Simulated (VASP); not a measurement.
# How long does r²SCAN take for Yb2Tl?

The system is a crystal of composition Yb2Tl. A run at the r²SCAN level (3 atoms, 12×12×12 k mesh) took 70 min in VASP, with 1 MPI rank on an Intel Xeon (Emerald Rapids).

Cell: 3 atoms, space group Fm-3m, edges of 5.310 Å, angles of 60°, 35.30 Å³ per atom. Single points, computed with VASP 6.6.1. Settings: no spin polarisation.

| Method | Basis | k mesh | Gap (eV) | Pressure (GPa) | Wall time | Hardware | Notes |
| --- | --- | --- | --- | --- | --- | --- | --- |
| PBE | PAW (Tl_d, Yb), 600 eV | 10×10×10 | none | 0.9 | 7.2 min | 1 MPI rank, Intel Xeon | also fields on a grid |
| r²SCAN | PAW (Tl_d, Yb), 800 eV | 12×12×12 | none | −1.5 | 70 min | 1 MPI rank, Intel Xeon (Emerald Rapids) |  |

No cost ratio is given, since the runs differ in hardware and settings. The time of r²SCAN includes a first step with PBE, which took 16 min.

Each step of the r²SCAN run was launched with `mpirun -np 1 vasp_std > vasp.out`.

Each time is the wall time of a single run on a shared host, where other jobs can slow it. Results belong to these settings; their convergence is not shown here.
